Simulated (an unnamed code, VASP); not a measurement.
# What r²SCAN cost for MgTeBr6

The system is a crystal of composition MgTeBr6. A relaxation of cell and atoms at the r²SCAN+rVV10 level (8 atoms, 4×4×4 k mesh) needed 40 s in the unnamed code, on 4 threads of an Arm Neoverse V2.

Starting cell: 8 atoms, space group Fm-3m, edges of 7.570 Å, angles of 120°, 120° and 90°, 38.35 Å³ per atom. Relaxation of cell and atoms, computed with the unnamed code. Settings: plane waves to 500 eV with PAW; a 4×4×4 k mesh; no spin polarisation. r²SCAN+rVV10 took 40 s on 4 threads of an Arm Neoverse V2. Result: relaxed volume 38.44 Å³/atom, gap 1.07 eV.

The cell is the same as at the start above. Single point with forces and stress, computed with VASP 6.6.1. Settings: plane waves to 600 eV with PAW (Br, Mg, Te); a 4×4×4 k mesh; no spin polarisation; PBEsol. Result: gap 0.65 eV, pressure 0.0 GPa, largest force 0.016 eV/Å.

A busy host probably lengthened the run of PBEsol.

The r²SCAN+rVV10 run was launched with `dft run input.yaml --threads 4 --pin off --max-ram 4608MiB --backend cpu --events-out ev --progress --plain --runs-dir out`.

Each time is the wall time of a single run on a host shared with other jobs, which makes it rough. The unnamed code was a development build of December 2026, and later builds may differ in speed. Gaps are read on the k mesh, which can miss the band edges. The results hold for the settings shown, and need not be converged.
